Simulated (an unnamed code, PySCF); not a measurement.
# The cost of calculations on C5H6ClNS

C5H6ClNS (SMILES CCc1csc(Cl)n1) has 14 atoms, and is taken here as neutral and with spin multiplicity 1. A run at the CCSD(T)/def2-SVP level (150 basis functions) needed 10 s in the unnamed code, on 4 threads of an AMD EPYC 9R45 (Zen 5).

Neighbour distances include: C–Cl 1.69 Å, C–S 1.72 to 1.75 Å, C–N 1.28 to 1.36 Å, C–C 1.36 to 1.53 Å. NMR calculations with field gradients, computed with PySCF 2.14.0 (with in-house routines). Settings: pcSseg-1 (180 functions); density fitting.

| Method | Mean C shielding (ppm) | Mean H shielding (ppm) | HOMO–LUMO gap (eV) | Notes |
| --- | --- | --- | --- | --- |
| PW91 | 82.3 | 28.89 | 4.04 | continuum solvent, dichloromethane; also a triplet excitation |
| PBE0 | 87.3 | 29.04 | 5.98 | also fields on a grid |

Another geometry was used too. Neighbour distances include: C–Cl 1.72 Å, C–S 1.73 to 1.75 Å, C–N 1.29 to 1.38 Å, C–C 1.38 to 1.53 Å. Single points, run with the unnamed code. Hardware for each run: 4 threads of an AMD EPYC 9R45 (Zen 5).

| Method | Basis | Energy (hartree) | Correlation energy (hartree) | Wall time | Notes |
| --- | --- | --- | --- | --- | --- |
| MP2 | def2-TZVPP (354 functions) | −1105.79165 | −1.38193 | 4.5 s | 16 frozen orbitals |
| CCSD(T) | def2-SVP (150 functions) | −1105.04095 | −1.20769 | 10 s | 16 frozen orbitals |

No ratio is drawn from the two times, since the runs differ in settings.

Another geometry was used too. Neighbour distances include: C–Cl 1.69 Å, C–S 1.72 to 1.76 Å, C–N 1.28 to 1.36 Å, C–C 1.36 to 1.53 Å. Single point, run with the unnamed code. Settings: def2-SVP (150 functions); no search from other starts. r²SCAN-D4 took 0.72 s on 4 threads of an AMD EPYC 9R45 (Zen 5). Result: energy −1106.63358 hartree.

The CCSD(T)/def2-SVP run was launched with `dft run input.yaml --threads 4 --pin off --max-ram 7830MiB --events-out events.jsonl --progress --plain --runs-dir runs`.

Each time is the wall time of a single run on a shared host, where other jobs can slow it. The unnamed code was a development build of December 2026, and later builds may differ in speed. Unless noted, its times include a search for a lower state from other starts. Results belong to these settings; their convergence is not shown here.
